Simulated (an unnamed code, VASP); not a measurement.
How long does r²SCAN take for SrSb2O4?

The system is a crystal of composition SrSb2O4. A relaxation of cell and atoms at the r²SCAN+rVV10 level (7 atoms, 6×6×6 k mesh) took 46 s in the unnamed code, on 4 threads of an Arm Neoverse V1.

Starting cell: 7 atoms, space group I422, edges of 5.346 Å, angles of 108.3°, 108.3° and 111.9°, 16.78 Å³ per atom. Relaxation of cell and atoms, run with the unnamed code. Settings: plane waves to 500 eV with PAW; a 6×6×6 k mesh; no spin polarisation. r²SCAN+rVV10 took 46 s on 4 threads of an Arm Neoverse V1. Result: relaxed volume 16.94 Å³/atom, gap 0.67 eV.

The cell is the same as at the start above. Single point with forces, stress and fields on a grid, run with VASP 6.6.1. Settings: plane waves to 600 eV with PAW (O, Sb, Sr_sv); a 6×6×6 k mesh; no spin polarisation; PBEsol with 1 MPI rank on an AMD EPYC (Zen 5). Result: gap 0.54 eV, pressure −0.3 GPa, largest force 0.030 eV/Å.

The r²SCAN+rVV10 run was launched with:
    dft run input.yaml --threads 4 --pin off --max-ram 4608MiB --backend cpu --events-out ev --progress --plain --runs-dir out

Each time is the wall time of a single run on a shared host, where other jobs can slow it. The unnamed code was a development build of December 2026, and later builds may differ in speed. Gaps are read on the k mesh, which can miss the band edges. Results belong to these settings; their convergence is not shown here.
